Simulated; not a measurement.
# How long does CCSD(T) take for CH2Sn?

CH2Sn (SMILES [CH2]=[Sn]) has 4 atoms, and is taken here as neutral and with spin multiplicity 1. A run at the CCSD(T)/def2-TZVPP level (109 basis functions) finished in 7.2 s, on 1 thread of an Arm Neoverse V1. Every run below took under ten seconds.

Neighbour distances: Sn–C 1.98 Å, C–H 1.09 Å. Single points, computed with an electronic-structure code. Settings: core potential. Each one ran with 1 thread of an Arm Neoverse V1.

| Method | Basis | Energy (hartree) | Correlation energy (hartree) | HOMO–LUMO gap (eV) | Dipole (D) | Wall time | Notes |
| --- | --- | --- | --- | --- | --- | --- | --- |
| PBE0 | def2-TZVPD (111 functions) | −253.51315 | – | 3.13 | 1.08 | 2.5 s | also forces |
| CCSD(T) | def2-TZVPP (109 functions) | −252.83103 | −0.50222 | – | – | 7.2 s | 5 frozen orbitals |

No ratio is drawn from the two times, since the runs differ in settings.

Another geometry was used too. Neighbour distances: Sn–C 2.01 Å, C–H 1.09 Å. Single point, run with an electronic-structure code. Settings: def2-SVP (50 functions); no search from other starts; core potential. r²SCAN-D4 took 1.1 s on 1 thread of an Arm Neoverse V1. Result: energy −253.55768 hartree.

The CCSD(T)/def2-TZVPP run was launched with `dft run input.yaml --threads 1 --pin off --max-ram 2610MiB --events-out events.jsonl --progress --plain --runs-dir runs`.

Each time is the wall time of a single run on a shared host, where other jobs can slow it. The times of the program are those of a development build of December 2026. Unless noted, its times include a search for a lower state from other starts. Results belong to these settings; their convergence is not shown here.
